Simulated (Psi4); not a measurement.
# How long does MP3 take for Si2H3F?

Si2H3F has 6 atoms, and is taken here with a charge of +1 and with spin multiplicity 2. A run at the MP3/def2-SVPD level (95 basis functions) needed 21 s in Psi4, on 1 thread of an Intel Xeon at 2.6 GHz (Ice Lake). Every run below took under a minute.

Neighbour distances: Si–Si 2.27 Å, Si–F 1.66 Å, Si–H 1.46 to 1.47 Å. Single points, run with Psi4 1.11. Settings: def2-SVPD (95 functions); unrestricted.
- M06-L: 43 s on 1 thread of an Intel Xeon 6975P-C (Granite Rapids); energy −680.02746 hartree
- CAM-B3LYP: 30 s on 1 thread of an Intel Xeon 6975P-C (Granite Rapids); energy −680.02671 hartree
- M06-2X: 38 s on 1 thread of an Intel Xeon 6975P-C (Granite Rapids); energy −679.96866 hartree
- PBE0: 22 s on 1 thread of an Intel Xeon 6975P-C (Granite Rapids); energy −679.70116 hartree
- DSD-PBEP86 (11 frozen orbitals; density fitting for correlation): 26 s on 1 thread of an Intel Xeon at 2.6 GHz (Ice Lake); energy −679.30207 hartree
- MP3 (11 frozen orbitals): 21 s on 1 thread of an Intel Xeon at 2.6 GHz (Ice Lake); energy −678.87617 hartree, correlation energy −0.38462 hartree

No ratio to M06-L is drawn for the higher levels, since the runs differ in hardware or settings.

The MP3 run was launched with `python calc.py`.

Times are wall-clock times, each measured once on a shared host, where other jobs can slow it. The results hold for the settings shown, and need not be converged.
